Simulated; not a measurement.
What HF and r²SCAN cost for CH3GeO

CH3GeO has 6 atoms, and is taken here as neutral and with spin multiplicity 2. A run at the r²SCAN-D4/def2-SVP level (75 basis functions) finished in 8.7 s, on 1 thread of an AMD EPYC (Zen 3).

Neighbour distances include: Ge–O 2.32 Å, Ge–C 2.04 Å, C–O 1.45 Å, O–H 0.96 Å. Single points, computed with an electronic-structure code. Settings: unrestricted. Hardware for each run: 1 thread of an AMD EPYC (Zen 3).

Method     Basis                    Energy (hartree)  Wall time  Notes
r²SCAN-D4  def2-SVP (75 functions)  −2191.63439       8.7 s      no search from other starts
HF         STO-3G (31 functions)    −2164.63474       1.5 s

No cost ratio is given, since the runs differ in settings.

The r²SCAN-D4/def2-SVP run was launched with:
    dft run input.yaml --threads 1 --pin off --max-ram 2610MiB --events-out events.jsonl --progress --plain --runs-dir runs

Times are wall-clock times, each measured once on a host shared with other jobs, which makes it rough. The program was a development build of December 2026, and later builds may differ in speed. Unless noted, its times include a search for a lower state from other starts. The results hold for the settings shown, and need not be converged.
